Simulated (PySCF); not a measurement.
# The cost of calculations on C2H8GeSSi

C2H8GeSSi (SMILES C=[C]([GeH3])S[SiH3]) has 13 atoms, and is taken here as neutral and with spin multiplicity 1. An NMR calculation at the B3LYP/pcSseg-1 level (163 basis functions) finished in 17 s in PySCF, on 1 thread of an Arm Neoverse V1.

Neighbour distances include: Ge–C 1.96 Å, Si–S 2.15 Å, C–S 1.77 Å, C–C 1.34 Å. NMR calculations, run with PySCF 2.14.0 (with in-house routines). Settings: pcSseg-1 (163 functions); density fitting. Each run used 1 thread of an Arm Neoverse V1.
- BP86: 25 s; mean C shielding 42.2 ppm, mean H shielding 26.43 ppm, HOMO–LUMO gap 4.34 eV
- PBE: 25 s; mean C shielding 42.8 ppm, mean H shielding 26.38 ppm, HOMO–LUMO gap 4.33 eV
- B3LYP: 17 s; mean C shielding 38.6 ppm, mean H shielding 26.70 ppm, HOMO–LUMO gap 5.93 eV
- BHandHLYP: 16 s; mean C shielding 41.9 ppm, mean H shielding 26.82 ppm, HOMO–LUMO gap 8.35 eV
- PBE0: 17 s; mean C shielding 44.8 ppm, mean H shielding 26.50 ppm, HOMO–LUMO gap 6.33 eV

At the same numerical settings on the same kind of machine, B3LYP took about 0.69 times as long as PBE. A ratio under one can come from fewer iterations or a quieter host. No ratio to PBE is drawn for BHandHLYP or PBE0, because of possibly different loads on the hosts.

Each time is the wall time of a single run on a host shared with other jobs, which makes it rough. The results hold for the settings shown, and need not be converged.
